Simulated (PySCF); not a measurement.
# C4H6NPSi at 2 levels of theory: results, times and hardware

C4H6NPSi (SMILES [SiH3]c1cncpc1) has 13 atoms, and is taken here as neutral and with spin multiplicity 1. A TDDFT calculation at the PBE0/def2-SVPD level (196 basis functions) finished in 53 s in PySCF, on 1 thread of an Intel Xeon Platinum 8175M (Skylake).

Neighbour distances include: C–P 1.74 to 1.75 Å, Si–C 1.89 Å, C–N 1.31 to 1.32 Å, C–C 1.39 to 1.40 Å. TDDFT calculations with polarisability, run with PySCF 2.14.0 (with in-house routines). Settings: def2-SVPD (196 functions); density fitting. Each one ran with 1 thread of an Intel Xeon Platinum 8175M (Skylake).

| Method | Lowest singlet excitation (eV) | HOMO–LUMO gap (eV) | Wall time | Notes |
| --- | --- | --- | --- | --- |
| PBE0 | 3.64 | 5.17 | 53 s | 6 singlets and 2 triplets; also fields on a grid |
| mPW1PW91 | 3.66 | 5.19 | 57 s | 1 singlet and 2 triplets |

No cost ratio is given, since the runs differ in settings.

Times are wall-clock times, each measured once on a host shared with other jobs, which makes it rough. The results hold for the settings shown, and need not be converged.
